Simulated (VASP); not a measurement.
U at 3 levels of theory: results, times and hardware

The system is a crystal of composition U. A run at the PBE0 level (1 atom, 4×4×4 k mesh) finished in 9.1 min in VASP, with 1 MPI rank on an AMD EPYC 7R13 (Zen 3). Every run below took under ten minutes.

Cell: 2 atoms, space group Im-3m, edges of 3.462 Å, angles of 90°, 20.75 Å³ per atom. Single points with populations, run with VASP 6.6.1. Settings: a 6×6×6 k mesh; spin-polarised.

Method  Basis            Gap (eV)  Pressure (GPa)  Net moment (μB)  Wall time  Hardware                                                 Notes
PBE     PAW (U), 510 eV  none      −2.5            0.01             64 s       1 MPI rank, Intel Xeon Platinum 8375C (Ice Lake)         also fields on a grid
r²SCAN  PAW (U), 800 eV  none      −5.6            0.00             2.3 min    1 MPI rank, Intel Xeon Platinum 8488C (Sapphire Rapids)

No ratio is drawn from the two times, since the runs differ in hardware and settings. The time of r²SCAN includes a first step with PBE, which took 42 s. A busy host probably lengthened the run of r²SCAN.

Another cell: 1 atom, space group Im-3m, edges of 3.282 Å, angles of 109.5°, 27.21 Å³ per atom. Single points, run with VASP 6.6.1. Settings: no spin polarisation. Each run used 1 MPI rank on an AMD EPYC 7R13 (Zen 3).

Method  Basis            k mesh  Gap (eV)  Pressure (GPa)  Wall time
PBE     PAW (U), 500 eV  9×9×9   none      −18.6           11 s
PBE0    PAW (U), 400 eV  4×4×4   none      −24.6           9.1 min

No cost ratio is given, since the runs differ in settings. The time of PBE0 includes a first step with PBE, which took 8.5 s. A busy host probably lengthened the runs of PBE and PBE0.

Each step of the PBE0 run was launched with:
    mpirun -np 1 vasp_std > vasp.out

Each time is the wall time of a single run on a host shared with other jobs, which makes it rough. The 4×4×4 mesh is coarse, and a denser one would cost more. Some runs may not have reached the lowest state. Results belong to these settings; their convergence is not shown here.
